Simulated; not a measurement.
Timings for Ta2H2O6: PBE, PBE0 and more

Ta2H2O6 has 10 atoms, and is taken here as neutral and with spin multiplicity 3, which need not be its ground state. A run at the PBE0-D4/def2-TZVP level (278 basis functions) finished in 19 s, on 4 threads of an Arm Neoverse V1. Every run below took under a minute.

Neighbour distances include: Ta–Ta 3.05 Å, Ta–O 1.74 to 2.31 Å, O–O 1.47 Å, Ta–H 1.80 Å. Single points, run with an electronic-structure code. Settings: def2-TZVP (278 functions); unrestricted; no search from other starts; core potential. Each one ran with 4 threads of an Arm Neoverse V1.

Method     Energy (hartree)  Wall time  Notes
PBE-D4     −566.60611        10 s       started from an earlier run
r²SCAN-D4  −566.82834        19 s       started from an earlier run
PBE0-D4    −566.44797        19 s

No ratio to PBE-D4 is drawn for r²SCAN-D4 or PBE0-D4, because of different settings or a start from an earlier run.

The PBE0-D4 run was launched with:
    dft run in.yaml --threads 4 --pin off --events-out ev --progress --plain --max-ram 4787MiB

Each time is the wall time of a single run on a host shared with other jobs, which makes it rough. The times of the program are those of a development build of December 2026. Results belong to these settings; their convergence is not shown here.
